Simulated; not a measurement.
Ag3 at 9 levels of theory: results, times and hardware

Ag3 has 3 atoms, and is taken here with a charge of −1 and with spin multiplicity 5, which need not be its ground state. A run at the CCSD(T)/def2-TZVPD level (120 basis functions) needed 4.1 min, on 4 threads of an Arm Neoverse V2, building on an earlier run. Every run below took under five minutes.

Neighbour distances: Ag–Ag 2.86 Å. Single points, run with an electronic-structure code. Settings: unrestricted; no search from other starts. Each run used 4 threads of an Arm Neoverse V2.

Method     Basis                       Energy (hartree)  Correlation energy (hartree)  Wall time  Notes
PBE-D4     def2-TZVPD (120 functions)  −440.96664        –                             4.5 s      core potential; started from an earlier run
r²SCAN-D4  def2-TZVPD (120 functions)  −441.07407        –                             40 s       core potential; started from an earlier run
HF         STO-3G (81 functions)       −15439.60275      –                             47 s
B3LYP-D4   def2-TZVPD (120 functions)  −441.09168        –                             7.5 s      core potential; started from an earlier run
HSE06-D4   def2-TZVPD (120 functions)  −440.90659        –                             8.0 s      core potential; started from an earlier run
ωB97X-V    def2-TZVPD (120 functions)  −440.80524        –                             1.8 min    core potential; started from an earlier run
B2PLYP     def2-TZVPD (120 functions)  −440.47674        –                             10 s       no frozen orbitals; core potential; started from an earlier run
RPA@PBE    def2-TZVPD (120 functions)  −440.09942        −1.84820                      7.0 s      no frozen orbitals; core potential; started from an earlier run
CCSD(T)    def2-TZVPD (120 functions)  −439.67702        −1.35380                      4.1 min    no frozen orbitals; core potential; started from an earlier run

No ratio to PBE-D4/def2-TZVPD is drawn for the higher levels, because of different settings or a start from an earlier run. The highest filled level lies above zero in at least one run, where the extra charge is then held only by the finite basis. ⟨S²⟩ of the unrestricted determinant reaches 7.03, against 6.00 for a pure spin state.

The CCSD(T)/def2-TZVPD run was launched with:
    dft run in.yaml --threads 4 --pin off --events-out ev --progress --plain --max-ram 3916MiB

Times are wall-clock times, each measured once on a host shared with other jobs, which makes it rough. The program was a development build of December 2026, and later builds may differ in speed. The results hold for the settings shown, and need not be converged.
